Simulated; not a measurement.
What PBE and MP2 cost for C7H17GaO

C7H17GaO has 26 atoms, and is taken here as neutral and with spin multiplicity 1. A run at the MP2/def2-SVP level (229 basis functions) finished in 8.0 s, on 4 threads of an Arm Neoverse V2, building on an earlier run. Every run below took under a minute.

Neighbour distances include: Ga–O 1.82 Å, Ga–C 1.99 to 2.00 Å, C–O 1.42 Å, C–C 1.53 to 1.54 Å. Single points, run with an electronic-structure code. Settings: no search from other starts. Each run used 4 threads of an Arm Neoverse V2.

Method     Basis                        Energy (hartree)  Correlation energy (hartree)  HOMO–LUMO gap (eV)  Dipole (D)  Wall time  Notes
PBE-D4     def2-TZVP (398 functions)    −2276.46625       –                             4.42                –           9.0 s      started from an earlier run
B97M-V     def2-TZVP (398 functions)    −2276.82587       –                             4.78                –           40 s       started from an earlier run
r²SCAN-D4  def2-TZVP (398 functions)    −2276.99718       –                             4.90                –           17 s       started from an earlier run
HF         6-31G (133 functions)        −2272.64967       –                             12.06               –           2.0 s
B3LYP-D4   6-31G (133 functions)        −2276.76688       –                             5.94                –           4.4 s
LC-ωPBE    def2-TZVP (398 functions)    −2276.75456       –                             11.20               –           12 s       started from an earlier run
PBE0-D4    def2-TZVP (398 functions)    −2276.55359       –                             6.46                1.36        29 s       started from an earlier run; also forces
PBE0-DH    def2-mTZVPP (278 functions)  −2276.39333       –                             –                   –           18 s       17 frozen orbitals
MP2        def2-SVP (229 functions)     −2274.01939       −1.41864                      –                   –           8.0 s      17 frozen orbitals; started from an earlier run

At the same numerical settings on the same kind of machine, B3LYP-D4/6-31G took about 2.2 times as long as HF/6-31G. No ratio to HF/6-31G is drawn for the other higher levels, since the runs differ in settings.

The MP2/def2-SVP run was launched with:
    dft run in.yaml --threads 4 --pin off --events-out ev --progress --plain --max-ram 6963MiB

Each time is the wall time of a single run on a shared host, where other jobs can slow it. The program was a development build of December 2026, and later builds may differ in speed. The results hold for the settings shown, and need not be converged.
